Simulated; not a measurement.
The cost of calculations on AlSiNH

AlSiNH has 4 atoms, and is taken here with a charge of +1 and with spin multiplicity 3, which need not be its ground state. A run at the CCSDT(Q)/cc-pVDZ level (55 basis functions) took 3.9 min, on 1 thread of an AMD EPYC 7B13 (Zen 3). Every run below took under five minutes.

Neighbour distances: Al–Si 2.36 Å, Al–N 1.73 Å, N–H 1.01 Å. Single points, run with an electronic-structure code. Settings: cc-pVDZ (55 functions); unrestricted. Hardware for each run: 1 thread of an AMD EPYC 7B13 (Zen 3).

Method    Energy (hartree)  Correlation energy (hartree)  Wall time  Notes
LDA       −584.18069        –                             5.5 s
PBE       −586.50966        –                             10 s
r²SCAN    −586.77167        –                             38 s
HF        −585.54061        –                             4.9 s
B3LYP     −586.89926        –                             10 s
PBE0      −586.56086        –                             8.0 s
ωB97M-V   −586.81257        –                             37 s
B2PLYP    −586.56749        –                             12 s       11 frozen orbitals
RPA@PBE   −585.94660        −0.43538                      17 s       11 frozen orbitals
CCSD(T)   −585.81177        −0.27116                      50 s       11 frozen orbitals
CCSDT(Q)  −585.81461        −0.27400                      3.9 min    11 frozen orbitals

No ratio to PBE is drawn for the higher levels, because of searches for a lower state. ⟨S²⟩ of the unrestricted determinant reaches 2.34, against 2.00 for a pure spin state. CCSDT(Q) lies 2.84 millihartree below CCSD(T). The T1 diagnostic reaches 0.077, so coupled cluster is less dependable here than usual.

The CCSDT(Q) run was launched with:
    dft run in.yaml --threads 1 --pin off --events-out ev --progress --plain --max-ram 2393MiB

Times are wall-clock times, each measured once on a host shared with other jobs, which makes it rough. The program was a development build of December 2026, and later builds may differ in speed. Unless noted, its times include a search for a lower state from other starts. Results belong to these settings; their convergence is not shown here.
